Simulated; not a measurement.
Timings for Ti3C2: PBE, r²SCAN and more

The system is a crystal of composition Ti3C2. A relaxation of cell and atoms at the r²SCAN level (10 atoms, 12×12×4 k mesh) finished in 3.0 min, on 2 threads of an AMD EPYC (Zen 3). Every run below took under five minutes.

Starting cell: 10 atoms, space group P6_3/mmc, edges of 3.067, 3.067 and 15.117 Å, angles of 90°, 90° and 120°, 12.31 Å³ per atom. Relaxations of cell and atoms, run with an electronic-structure code. Settings: a 12×12×4 k mesh; no spin polarisation. Hardware for each run: 2 threads of an AMD EPYC (Zen 3).

Method  Basis        Relaxed volume (Å³/atom)  Gap (eV)  Wall time
PBE     PAW, 420 eV  12.39                     none      2.9 min
PBEsol  PAW, 420 eV  12.01                     none      3.3 min
r²SCAN  PAW, 500 eV  12.29                     none      3.0 min

No ratio to PBE is drawn for r²SCAN, since the runs differ in settings.

The r²SCAN run was launched with:
    dft run input.yaml --threads 2 --pin off --max-ram 5120MiB --backend cpu --events-out ev --progress --plain --runs-dir out

Times are wall-clock times, each measured once on a shared host, where other jobs can slow it. The program was a development build of December 2026, and later builds may differ in speed. Results belong to these settings; their convergence is not shown here.
